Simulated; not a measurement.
InH3S2 at 6 levels of theory: results, times and hardware

InH3S2 has 6 atoms, and is taken here as neutral and with spin multiplicity 1. A run at the CCSD(T)/def2-TZVPP level (176 basis functions) finished in 43 s, on 2 threads of an AMD EPYC 7B13 (Zen 3).

Neighbour distances: S–S 2.05 Å, In–H 1.86 Å, S–H 1.35 Å. No bond of normal length joins H2S2 and InH, which come within 3.02 Å. Single points, run with an electronic-structure code. Settings: def2-TZVPP (176 functions); core potential. Each one ran with 2 threads of an AMD EPYC 7B13 (Zen 3).

Method     Energy (hartree)  Correlation energy (hartree)  HOMO–LUMO gap (eV)  Wall time  Notes
PBE-D4     −987.99845        –                             –                   1.6 s
r²SCAN-D4  −988.34587        –                             –                   3.5 s
B3LYP-D4   −988.45368        –                             –                   2.1 s
PBE0-D4    −988.05726        –                             3.89                2.4 s
ωB97M-V    −988.22686        –                             –                   7.5 s
CCSD(T)    −986.73213        −0.70627                      –                   43 s       14 frozen orbitals

At the same numerical settings on the same kind of machine, r²SCAN-D4 took about 2.2 times as long as PBE-D4, ωB97M-V about 4.8 times and CCSD(T) about 27 times.

The CCSD(T) run was launched with:
    dft run in.yaml --threads 2 --pin off --events-out ev --progress --plain --max-ram 4352MiB

Times are wall-clock times, each measured once on a host shared with other jobs, which makes it rough. The program was a development build of December 2026, and later builds may differ in speed. Unless noted, its times include a search for a lower state from other starts. Results belong to these settings; their convergence is not shown here.
